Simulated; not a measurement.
# C2H6Ca at 2 levels of theory: results, times and hardware

C2H6Ca (SMILES C[CH2][CaH]) has 9 atoms, and is taken here as neutral and with spin multiplicity 1. A run at the CCSD(T)/def2-TZVP level (134 basis functions) took 23 s, on 2 threads of an Arm Neoverse V1. Every run below took under a minute.

Neighbour distances: Ca–C 2.40 Å, C–C 1.54 Å, Ca–H 2.03 Å, C–H 1.10 Å. Single points, run with an electronic-structure code. Hardware for each run: 2 threads of an Arm Neoverse V1.

| Method | Basis | Energy (hartree) | Correlation energy (hartree) | HOMO–LUMO gap (eV) | Dipole (D) | Wall time | Notes |
| --- | --- | --- | --- | --- | --- | --- | --- |
| PBE0 | def2-TZVPD (164 functions) | −757.09506 | – | 3.54 | 5.16 | 4.2 s | also forces |
| CCSD(T) | def2-TZVP (134 functions) | −756.58173 | −0.63281 | – | – | 23 s | 7 frozen orbitals |

No cost ratio is given, since the runs differ in settings.

The CCSD(T)/def2-TZVP run was launched with `dft run input.yaml --threads 2 --pin off --max-ram 4350MiB --events-out events.jsonl --progress --plain --runs-dir runs`.

Each time is the wall time of a single run on a host shared with other jobs, which makes it rough. The program was a development build of December 2026, and later builds may differ in speed. Unless noted, its times include a search for a lower state from other starts. The results hold for the settings shown, and need not be converged.
